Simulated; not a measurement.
# C6H6F3 at 3 levels of theory: results, times and hardware

C6H6F3 (SMILES C[c+]1cc1CC(F)(F)F) has 15 atoms, and is taken here with a charge of +1 and with spin multiplicity 1. A run at the CCSD(T)/def2-SVP level (156 basis functions) finished in 71 s, on 2 threads of an Intel Xeon Platinum 8488C (Sapphire Rapids). Every run below took under five minutes.

Neighbour distances: C–F 1.32 to 1.34 Å, C–C 1.37 to 1.53 Å, C–H 1.09 to 1.10 Å. Single points, run with an electronic-structure code. Each run used 2 threads of an Intel Xeon Platinum 8488C (Sapphire Rapids).
- MP2 (def2-TZVPP, 363 functions; 9 frozen orbitals): 15 s; energy −530.60472 hartree, correlation energy −1.65528 hartree
- CCSD(T) (def2-SVP, 156 functions; 9 frozen orbitals): 71 s; energy −529.71824 hartree, correlation energy −1.39985 hartree

No ratio is drawn from the two times, since the runs differ in settings.

Another geometry was used too. Neighbour distances: C–F 1.32 to 1.34 Å, C–C 1.38 to 1.54 Å, C–H 1.07 to 1.10 Å. Single point, run with an electronic-structure code. Settings: def2-SVP (156 functions); no search from other starts. r²SCAN-D4 took 2.1 s on 2 threads of an Intel Xeon Platinum 8488C (Sapphire Rapids). Result: energy −530.78606 hartree.

The CCSD(T)/def2-SVP run was launched with `dft run input.yaml --threads 2 --pin off --max-ram 5220MiB --events-out events.jsonl --progress --plain --runs-dir runs`.

Each time is the wall time of a single run on a shared host, where other jobs can slow it. The times of the program are those of a development build of December 2026. Unless noted, its times include a search for a lower state from other starts. The results hold for the settings shown, and need not be converged.
